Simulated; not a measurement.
# Timings for C6H3BrN2: r²SCAN, CCSD(T) and more

C6H3BrN2 (SMILES C#Cc1ccnc(Br)n1) has 12 atoms, and is taken here as neutral and with spin multiplicity 1. A run at the CCSD(T)/def2-SVP level (159 basis functions) took 85 s, on 2 threads of an Intel Xeon Platinum 8488C (Sapphire Rapids). Every run below took under five minutes.

Neighbour distances: C–Br 1.91 Å, C–N 1.33 to 1.35 Å, C–C 1.22 to 1.43 Å, C–H 1.08 to 1.10 Å. Single points, run with an electronic-structure code. Each run used 2 threads of an Intel Xeon Platinum 8488C (Sapphire Rapids).

| Method | Basis | Energy (hartree) | Correlation energy (hartree) | Wall time | Notes |
| --- | --- | --- | --- | --- | --- |
| MP2 | def2-TZVPP (338 functions) | −2911.88639 | −1.58044 | 24 s | 17 frozen orbitals |
| CCSD(T) | def2-SVP (159 functions) | −2910.99951 | −1.38959 | 85 s | 17 frozen orbitals |

No ratio is drawn from the two times, since the runs differ in settings.

Another geometry was used too. Neighbour distances: C–Br 1.88 Å, C–N 1.31 to 1.33 Å, C–C 1.20 to 1.42 Å, C–H 1.05 to 1.08 Å. Single point, run with an electronic-structure code. Settings: def2-SVP (159 functions); no search from other starts. r²SCAN-D4 took 2.8 s on 2 threads of an Intel Xeon Platinum 8488C (Sapphire Rapids). Result: energy −2913.25864 hartree, HOMO–LUMO gap 3.53 eV.

The CCSD(T)/def2-SVP run was launched with `dft run input.yaml --threads 2 --pin off --max-ram 5220MiB --events-out events.jsonl --progress --plain --runs-dir runs`.

Times are wall-clock times, each measured once on a host shared with other jobs, which makes it rough. The program was a development build of December 2026, and later builds may differ in speed. Unless noted, its times include a search for a lower state from other starts. The results hold for the settings shown, and need not be converged.
